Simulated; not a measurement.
# NbH3O3Cl2 at 2 levels of theory: results, times and hardware

NbH3O3Cl2 (SMILES [OH][Nb]([OH])([OH])([Cl])[Cl]) has 9 atoms, and is taken here as neutral and with spin multiplicity 3, which need not be its ground state. A run at the PBE0/def2-SVPD level (181 basis functions) needed 55 s, on 2 threads of an Arm Neoverse V2. Every run below took under a minute.

Neighbour distances: Nb–Cl 2.30 to 2.40 Å, Nb–O 1.87 to 1.88 Å, O–H 0.96 to 0.97 Å. Single point, computed with an electronic-structure code. Settings: def2-SVPD (181 functions); unrestricted; core potential. PBE0 took 55 s on 2 threads of an Arm Neoverse V2. Result: energy −1203.97060 hartree.

Another geometry was used too. Neighbour distances: Nb–Cl 2.35 to 2.37 Å, Nb–O 1.88 to 1.89 Å, O–H 0.96 to 0.97 Å. Single point, computed with an electronic-structure code. Settings: def2-SVP (124 functions); unrestricted; no search from other starts; core potential. r²SCAN-D4 took 8.7 s on 2 threads of an Arm Neoverse V2. Result: energy −1204.39589 hartree.

The PBE0/def2-SVPD run was launched with `dft run input.yaml --threads 2 --pin off --max-ram 5220MiB --events-out events.jsonl --progress --plain --runs-dir runs`.

Each time is the wall time of a single run on a host shared with other jobs, which makes it rough. The program was a development build of December 2026, and later builds may differ in speed. Unless noted, its times include a search for a lower state from other starts. The results hold for the settings shown, and need not be converged.
